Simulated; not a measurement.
# Ni3Si2 at 3 levels of theory: results, times and hardware

The system is a periodic cell of composition Ni3Si2. A relaxation of cell and atoms at the r²SCAN level (40 atoms, 4×4×4 k mesh) needed 33 min, on 4 threads of an AMD EPYC 7R43 (Zen 3).

Starting cell: 40 atoms, edges of 8.159, 8.159 and 6.924 Å, angles of 90°, 90° and 82.9°, 11.44 Å³ per atom. Relaxations of cell and atoms, run with an electronic-structure code. Further output: fields on a grid. Settings: a 4×4×4 k mesh; no spin polarisation.
- PBE (plane waves to 420 eV with PAW): 5.3 min on 4 threads of an Intel Xeon 6975P-C (Granite Rapids); relaxed volume 11.49 Å³/atom, no gap
- PBEsol (plane waves to 420 eV with PAW): 11 min on 4 threads of an Intel Xeon Platinum 8259CL (Cascade Lake); relaxed volume 11.08 Å³/atom, no gap
- r²SCAN (plane waves to 500 eV with PAW): 33 min on 4 threads of an AMD EPYC 7R43 (Zen 3); relaxed volume 11.12 Å³/atom, no gap

No ratio to PBE is drawn for r²SCAN, since the runs differ in hardware and settings.

The r²SCAN run was launched with `dft run input.yaml --threads 4 --pin off --max-ram 12288MiB --backend cpu --events-out ev --progress --plain --runs-dir out`.

Times are wall-clock times, each measured once on a host shared with other jobs, which makes it rough. The times of the program are those of a development build of December 2026. Results belong to these settings; their convergence is not shown here.
